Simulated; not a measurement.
# How long does CCSD(T) take for Si3Te2?

Si3Te2 has 5 atoms, and is taken here as neutral and with spin multiplicity 1. A run at the CCSD(T)/def2-TZVP level (211 basis functions) took 2.5 min, on 4 threads of an Arm Neoverse V2, building on an earlier run. Every run below took under five minutes.

Neighbour distances: Si–Te 2.52 to 2.61 Å, Si–Si 2.34 Å. Single points, computed with an electronic-structure code. Settings: def2-TZVP (211 functions); no search from other starts; core potential; started from an earlier run. Each one ran with 4 threads of an Arm Neoverse V2.
- PBE-D4 (also forces): 2.9 s; energy −1404.16805 hartree, HOMO–LUMO gap 1.49 eV, dipole 0.43 D
- r²SCAN-D4: 6.0 s; energy −1404.72318 hartree, HOMO–LUMO gap 1.67 eV
- PBE0-D4: 4.5 s; energy −1404.26221 hartree, HOMO–LUMO gap 2.93 eV
- ωB97M-V: 14 s; energy −1404.47337 hartree, HOMO–LUMO gap 6.43 eV
- B2PLYP (23 frozen orbitals): 8.5 s; energy −1403.87301 hartree
- CCSD(T) (23 frozen orbitals): 2.5 min; energy −1402.07584 hartree, correlation energy −1.25000 hartree

No ratio to PBE-D4 is drawn for the higher levels, since the runs differ in settings.

The CCSD(T) run was launched with `dft run in.yaml --threads 4 --pin off --events-out ev --progress --plain --max-ram 4787MiB`.

Each time is the wall time of a single run on a host shared with other jobs, which makes it rough. The times of the program are those of a development build of December 2026. The results hold for the settings shown, and need not be converged.
